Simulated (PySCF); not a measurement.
# What WP04 and PBE0 cost for C6H13As

C6H13As (SMILES C=C(C[AsH2])CCC) has 20 atoms, and is taken here as neutral and with spin multiplicity 1. An NMR calculation at the PBE0/pcSseg-1 level (208 basis functions) took 70 s in PySCF, on 1 thread of an Arm Neoverse N1. Every run below took under five minutes.

Neighbour distances: C–As 2.00 Å, C–C 1.34 to 1.53 Å, As–H 1.53 Å, C–H 1.09 to 1.10 Å. NMR calculations, run with PySCF 2.14.0 (with in-house routines). Settings: pcSseg-1 (208 functions); density fitting. Hardware for each run: 1 thread of an Arm Neoverse N1.

| Method | Mean C shielding (ppm) | Mean H shielding (ppm) | HOMO–LUMO gap (eV) | Wall time | Notes |
| --- | --- | --- | --- | --- | --- |
| PBE0 | 119.2 | 28.86 | 6.74 | 70 s | also field gradients |
| WP04 | 106.5 | 29.32 | 5.83 | 69 s |  |

No ratio is drawn from the two times, since the runs differ in settings.

Each time is the wall time of a single run on a shared host, where other jobs can slow it. The results hold for the settings shown, and need not be converged.
